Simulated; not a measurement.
# Timings for BePt2: PBEsol and r²SCAN

The system is a crystal of composition BePt2. A relaxation of cell and atoms at the r²SCAN level (6 atoms, 8×8×8 k mesh) finished in 53 s, on 1 thread of an Intel Xeon Platinum 8259CL (Cascade Lake). Every run below took under a minute.

Starting cell: 6 atoms, space group Fd-3m, edges of 5.150 Å, angles of 60°, 16.10 Å³ per atom. Relaxation of cell and atoms, run with an electronic-structure code. Settings: plane waves to 500 eV with PAW; an 8×8×8 k mesh; no spin polarisation. r²SCAN took 53 s on 1 thread of an Intel Xeon Platinum 8259CL (Cascade Lake). Result: relaxed volume 16.08 Å³/atom, no gap.

Starting cell: 6 atoms, space group Fd-3m, edges of 5.128 Å, angles of 60°, 15.89 Å³ per atom. Relaxation of cell and atoms, run with an electronic-structure code. Settings: plane waves to 420 eV with PAW; an 8×8×8 k mesh; no spin polarisation. PBEsol took 27 s on 1 thread of an Arm Neoverse V1. Result: relaxed volume 15.88 Å³/atom, no gap.

The r²SCAN run was launched with `dft run input.yaml --threads 1 --pin off --max-ram 2560MiB --backend cpu --events-out ev --progress --plain --runs-dir out`.

Each time is the wall time of a single run on a host shared with other jobs, which makes it rough. The times of the program are those of a development build of December 2026. Results belong to these settings; their convergence is not shown here.
